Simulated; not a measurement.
# NbW23HSe48 at 3 levels of theory: results, times and hardware

The system is a supercell of composition NbW23HSe48 with a charge of +1 per cell. A run at the HSE06 level (73 atoms, 1×1×1 shifted k mesh) needed 2.4 min, on one NVIDIA H100 GPU and 4 threads of an AMD EPYC 7R13 (Zen 3), building on an earlier run. Every run below took under five minutes.

Cell: 73 atoms, edges of 11.258, 11.258 and 12.826 Å, angles of 90°, 90° and 120°, 19.29 Å³ per atom. Single points with forces, run with an electronic-structure code. Settings: spin-polarised; total moment held. Each one ran with one NVIDIA H100 GPU and 4 threads of an AMD EPYC 7R13 (Zen 3).

| Method | Basis | k mesh | Gap (eV) | Largest force (eV/Å) | Net moment (μB) | Wall time | Notes |
| --- | --- | --- | --- | --- | --- | --- | --- |
| PBE | PAW (an earlier set), 420 eV | 2×2×2 shifted | none | 0.128 | 1.00 | 41 s | started from an earlier run; also populations, field gradients and analysis of states |
| r²SCAN | PAW (an earlier set), 500 eV | 2×2×2 shifted | none | 0.337 | 1.00 | 34 s |  |
| HSE06 | PAW (an earlier set), 420 eV | 1×1×1 shifted | – | 0.563 | – | 2.4 min | started from an earlier run; also populations, field gradients and analysis of states |

No ratio to PBE is drawn for r²SCAN or HSE06, since the runs differ in settings. At one k point in this cell, the results of HSE06 may be off.

Each time is the wall time of a single run on a shared host, where other jobs can slow it. Other jobs may have used the GPU too. The times of the program are those of a development build of December 2026. With spin, its times can include a search for a lower state. Results belong to these settings; their convergence is not shown here.
